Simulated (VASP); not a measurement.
# What PBE and HSE06 cost for LiSiP

The system is a crystal of composition LiSiP. A run at the HSE06 level (3 atoms, 5×5×3 k mesh) finished in 8.0 min in VASP, with 1 MPI rank on an Intel Xeon Platinum 8375C (Ice Lake).

Cell: 3 atoms, space group Cmmm, edges of 2.963, 2.963 and 5.445 Å, angles of 90°, 90° and 93.6°, 15.91 Å³ per atom. Single points with forces and stress, computed with VASP 6.6.1. Settings: no spin polarisation.

| Method | Basis | k mesh | Gap (eV) | Pressure (GPa) | Wall time | Hardware |
| --- | --- | --- | --- | --- | --- | --- |
| PBE | PAW (Li_sv, P, Si), 520 eV | 9×9×5 | none | – | 24 s | 1 MPI rank, AMD EPYC 9R14 (Zen 4) |
| HSE06 | PAW (Li_sv, P, Si), 520 eV | 5×5×3 | none | – | 8.0 min | 1 MPI rank, Intel Xeon Platinum 8375C (Ice Lake) |
| PBE0 | PAW (Li_sv, P, Si), 650 eV | 5×5×3 | none | 31.9 | 7.3 min | 1 MPI rank, Intel Xeon |

No ratio to PBE is drawn for HSE06 or PBE0, since the runs differ in hardware and settings. The times of HSE06 and PBE0 include a first step with PBE, which took 14 s and 11 s.

Each step of the HSE06 run was launched with `mpirun -np 1 vasp_std > vasp.out`.

Times are wall-clock times, each measured once on a shared host, where other jobs can slow it. Results belong to these settings; their convergence is not shown here.
